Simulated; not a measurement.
# C2H3FGa at 2 levels of theory: results, times and hardware

C2H3FGa has 7 atoms, and is taken here with a charge of +1 and with spin multiplicity 1. A run at the r²SCAN-D4/def2-SVP level (89 basis functions) took 0.68 s, on 2 threads of an Intel Xeon 6975P-C (Granite Rapids). Every run below took under ten seconds.

Neighbour distances: C–F 1.42 Å, C–C 1.31 Å, C–H 1.08 Å. No bond of normal length joins C2H3F and Ga, which come within 2.33 Å. Single points, computed with an electronic-structure code. Each one ran with 2 threads of an Intel Xeon 6975P-C (Granite Rapids).
- r²SCAN-D4 (def2-SVP, 89 functions; no search from other starts): 0.68 s; energy −2101.94544 hartree, HOMO–LUMO gap 3.45 eV
- HF (STO-3G, 36 functions): 0.70 s; energy −2075.19300 hartree

No ratio is drawn from the two times, since the runs differ in settings.

The r²SCAN-D4/def2-SVP run was launched with `dft run input.yaml --threads 2 --pin off --max-ram 4350MiB --events-out events.jsonl --progress --plain --runs-dir runs`.

Each time is the wall time of a single run on a shared host, where other jobs can slow it. The times of the program are those of a development build of December 2026. Unless noted, its times include a search for a lower state from other starts. The results hold for the settings shown, and need not be converged.
